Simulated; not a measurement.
# How long does CCSD(T) take for C4H13PSi?

C4H13PSi (SMILES CCCC[SiH2]P) has 19 atoms, and is taken here as neutral and with spin multiplicity 1. A run at the CCSD(T)/def2-SVP level (157 basis functions) finished in 26 s, on 4 threads of an Arm Neoverse V2. Every run below took under a minute.

Neighbour distances include: Si–P 2.29 Å, Si–C 1.90 Å, C–C 1.53 to 1.54 Å, P–H 1.43 Å. Single points, run with an electronic-structure code. Each one ran with 4 threads of an Arm Neoverse V2.

| Method | Basis | Energy (hartree) | Correlation energy (hartree) | Wall time | Notes |
| --- | --- | --- | --- | --- | --- |
| MP2 | def2-TZVPP (390 functions) | −789.79275 | −0.99343 | 9.3 s | 14 frozen orbitals |
| CCSD(T) | def2-SVP (157 functions) | −789.33798 | −0.92844 | 26 s | 14 frozen orbitals |

No ratio is drawn from the two times, since the runs differ in settings.

Another geometry was used too. Neighbour distances include: Si–P 2.24 Å, Si–C 1.91 Å, C–C 1.52 to 1.53 Å, P–H 1.38 Å. Single point, run with an electronic-structure code. Settings: def2-SVP (157 functions); no search from other starts. r²SCAN-D4 took 1.9 s on 4 threads of an Arm Neoverse V2. Result: energy −790.63242 hartree.

The CCSD(T)/def2-SVP run was launched with `dft run input.yaml --threads 4 --pin off --max-ram 7830MiB --events-out events.jsonl --progress --plain --runs-dir runs`.

Each time is the wall time of a single run on a host shared with other jobs, which makes it rough. The program was a development build of December 2026, and later builds may differ in speed. Unless noted, its times include a search for a lower state from other starts. The results hold for the settings shown, and need not be converged.
